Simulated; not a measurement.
The cost of calculations on CH7AlOSi

CH7AlOSi (SMILES O[CH]([AlH2])[SiH3]) has 11 atoms, and is taken here as neutral and with spin multiplicity 1. A run at the CCSD(T)/def2-TZVPP level (244 basis functions) needed 1.9 min, on 2 threads of an Intel Xeon 6975P-C (Granite Rapids). Every run below took under five minutes.

Neighbour distances include: Si–C 1.88 Å, Al–C 1.97 Å, C–O 1.44 Å, Si–H 1.49 Å. Single points, run with an electronic-structure code. Hardware for each run: 2 threads of an Intel Xeon 6975P-C (Granite Rapids).

Method      Basis                       Energy (hartree)  Correlation energy (hartree)  HOMO–LUMO gap (eV)  Dipole (D)  Wall time  Notes
LDA         def2-TZVPP (244 functions)  −646.31279        –                             3.60                –           1.4 s
revPBE-D4   def2-TZVPP (244 functions)  −649.35350        –                             3.82                –           2.0 s
B97M-V      def2-TZVPP (244 functions)  −649.33269        –                             4.30                –           7.0 s
r²SCAN-D4   def2-TZVPP (244 functions)  −649.36452        –                             4.36                1.49        3.8 s      also forces
HSE06-D4    def2-TZVPP (244 functions)  −649.09783        –                             5.11                –           3.1 s
PBE0-D4     def2-TZVPP (244 functions)  −649.11732        –                             5.87                –           2.8 s
r²SCANh-D4  def2-TZVPP (244 functions)  −649.35499        –                             5.12                –           3.8 s
PBE-QIDH    def2-TZVPP (244 functions)  −648.92137        –                             –                   –           4.7 s      12 frozen orbitals
MP2         def2-QZVPP (464 functions)  −648.37479        −0.67246                      –                   –           20 s       12 frozen orbitals
RPA@PBE     def2-TZVPP (244 functions)  −648.72470        −1.09986                      –                   –           4.9 s      12 frozen orbitals
CCSD(T)     def2-TZVPP (244 functions)  −648.37969        −0.69932                      –                   –           1.9 min    12 frozen orbitals

With matching settings and hardware, PBE-QIDH/def2-TZVPP took about 3.5 times as long as LDA/def2-TZVPP, RPA@PBE/def2-TZVPP about 3.6 times and CCSD(T)/def2-TZVPP about 86 times. No ratio to LDA/def2-TZVPP is drawn for r²SCAN-D4/def2-TZVPP or MP2/def2-QZVPP, since the runs differ in settings.

The CCSD(T)/def2-TZVPP run was launched with:
    dft run in.yaml --threads 2 --pin off --events-out ev --progress --plain --max-ram 4352MiB

Each time is the wall time of a single run on a host shared with other jobs, which makes it rough. The program was a development build of December 2026, and later builds may differ in speed. Unless noted, its times include a search for a lower state from other starts. Results belong to these settings; their convergence is not shown here.
